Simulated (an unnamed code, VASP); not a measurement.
# BP at 2 levels of theory: results, times and hardware

The system is a periodic cell of composition BP. A run at the HSE06 level (64 atoms, 1×1×1 k mesh) needed 7.1 min in VASP, with 1 MPI rank on an Intel Xeon Platinum 8488C (Sapphire Rapids).

Cell: 64 atoms, space group F-43m, edges of 9.040 Å, angles of 90°, 11.54 Å³ per atom. Single point, run with VASP 6.6.1. Settings: plane waves to 420 eV with PAW (B, P); a 1×1×1 k mesh; no spin polarisation. HSE06 (PRECFOCK = Fast) took 7.1 min with 1 MPI rank on an Intel Xeon Platinum 8488C (Sapphire Rapids). Result: gap 2.10 eV, pressure 1.4 GPa.

The time of HSE06 includes a first step with PBE, which took 93 s.

The cell is the same as above. Single point with forces, stress and populations, run with the unnamed code. Settings: plane waves to 420 eV with PAW; a 3×3×3 k mesh; no spin polarisation. PBEsol result: gap 1.11 eV.

Each step of the HSE06 run was launched with `mpirun -np 1 vasp_gam > vasp.out`.

Each time is the wall time of a single run on a host shared with other jobs, which makes it rough. The unnamed code was a development build of December 2026. Gaps are read on the k mesh, which can miss the band edges. The results hold for the settings shown, and need not be converged.
